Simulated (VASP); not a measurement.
The cost of calculations on UTl3

The system is a crystal of composition UTl3. A run at the HSE06 level (8 atoms, 4×4×2 k mesh) needed 3.7 h in VASP, with 8 MPI ranks on an AMD EPYC 7R13 (Zen 3).

Cell: 8 atoms, space group Pm-3m, edges of 4.869, 4.869 and 9.737 Å, angles of 90°, 28.85 Å³ per atom. Single points with populations, computed with VASP 6.6.1. Settings: spin-polarised.

Method  Basis                  k mesh  Gap (eV)  Pressure (GPa)  Wall time  Hardware                                           Notes
PBE+U   PAW (Tl_d, U), 500 eV  6×6×3   none      0.1             3.4 min    4 MPI ranks, Intel Xeon Platinum 8375C (Ice Lake)  U = 5 eV on U
HSE06   PAW (Tl_d, U), 400 eV  4×4×2   none      −2.8            3.7 h      8 MPI ranks, AMD EPYC 7R13 (Zen 3)

No ratio is drawn from the two times, since the runs differ in hardware and settings. The time of HSE06 includes a first step with PBE, which took 4.0 min. A busy host probably lengthened the run of HSE06.

Each step of the HSE06 run was launched with:
    mpirun -np 8 vasp_std > vasp.out

Each time is the wall time of a single run on a shared host, where other jobs can slow it. Some runs may not have reached the lowest state. Results belong to these settings; their convergence is not shown here.
